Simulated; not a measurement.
# The cost of calculations on C2H6MgO

C2H6MgO has 10 atoms, and is taken here as neutral and with spin multiplicity 3, which need not be its ground state. A run at the r²SCAN-D4/def2-SVP level (90 basis functions) took 3.6 s, on 2 threads of an Arm Neoverse V1. Every run below took under ten seconds.

Neighbour distances include: Mg–O 2.46 Å, Mg–C 2.21 Å, C–O 1.36 Å, C–C 1.31 Å. Single points, run with an electronic-structure code. Settings: unrestricted. Hardware for each run: 2 threads of an Arm Neoverse V1.

| Method | Basis | Energy (hartree) | Wall time | Notes |
| --- | --- | --- | --- | --- |
| r²SCAN-D4 | def2-SVP (90 functions) | −354.58052 | 3.6 s | no search from other starts |
| HF | STO-3G (30 functions) | −348.94162 | 0.30 s |  |

No cost ratio is given, since the runs differ in settings. ⟨S²⟩ of the unrestricted determinant reaches 2.39, against 2.00 for a pure spin state.

The r²SCAN-D4/def2-SVP run was launched with `dft run input.yaml --threads 2 --pin off --max-ram 5220MiB --events-out events.jsonl --progress --plain --runs-dir runs`.

Each time is the wall time of a single run on a shared host, where other jobs can slow it. The times of the program are those of a development build of December 2026. Unless noted, its times include a search for a lower state from other starts. The results hold for the settings shown, and need not be converged.
